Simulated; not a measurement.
# What PBE and CCSD(T) cost for SiNH3F2

SiNH3F2 has 7 atoms, and is taken here as neutral and with spin multiplicity 1. A run at the CCSD(T)/def2-TZVPP level (177 basis functions) finished in 55 s, on 2 threads of an Arm Neoverse V1. Every run below took under a minute.

Neighbour distances: Si–F 1.64 Å, Si–N 2.09 Å, N–H 1.01 to 1.02 Å. Single points, computed with an electronic-structure code. Each run used 2 threads of an Arm Neoverse V1.

| Method | Basis | Energy (hartree) | Correlation energy (hartree) | HOMO–LUMO gap (eV) | Wall time | Notes |
| --- | --- | --- | --- | --- | --- | --- |
| LDA | def2-TZVPP (177 functions) | −543.10047 | – | – | 1.1 s |  |
| PBE-D4 | def2-TZVPP (177 functions) | −545.58274 | – | – | 1.6 s |  |
| B97M-V | def2-TZVPP (177 functions) | −545.82731 | – | – | 7.5 s |  |
| r²SCAN-D4 | def2-TZVPP (177 functions) | −545.84476 | – | – | 3.5 s |  |
| B3LYP-D4 | def2-TZVPP (177 functions) | −546.01639 | – | – | 2.4 s |  |
| PBE0-D4 | def2-TZVPP (177 functions) | −545.60951 | – | 6.06 | 2.4 s |  |
| ωB97M-V | def2-TZVPP (177 functions) | −545.89948 | – | – | 7.5 s |  |
| PBE-QIDH | def2-TZVPP (177 functions) | −545.49186 | – | – | 4.4 s | 8 frozen orbitals |
| MP2 | def2-QZVPP (331 functions) | −545.18849 | −0.91186 | – | 15 s | 8 frozen orbitals |
| RPA@PBE | def2-TZVPP (177 functions) | −545.50173 | −1.29924 | – | 4.1 s | 8 frozen orbitals |
| CCSD(T) | def2-TZVPP (177 functions) | −545.13809 | −0.88356 | – | 55 s | 8 frozen orbitals |

On like hardware and at like settings, PBE-QIDH/def2-TZVPP took about 2.7 times as long as PBE-D4/def2-TZVPP, RPA@PBE/def2-TZVPP about 2.5 times and CCSD(T)/def2-TZVPP about 33 times. No ratio to PBE-D4/def2-TZVPP is drawn for MP2/def2-QZVPP, since the runs differ in settings.

The CCSD(T)/def2-TZVPP run was launched with `dft run in.yaml --threads 2 --pin off --events-out ev --progress --plain --max-ram 4352MiB`.

Each time is the wall time of a single run on a host shared with other jobs, which makes it rough. The program was a development build of December 2026, and later builds may differ in speed. Unless noted, its times include a search for a lower state from other starts. The results hold for the settings shown, and need not be converged.
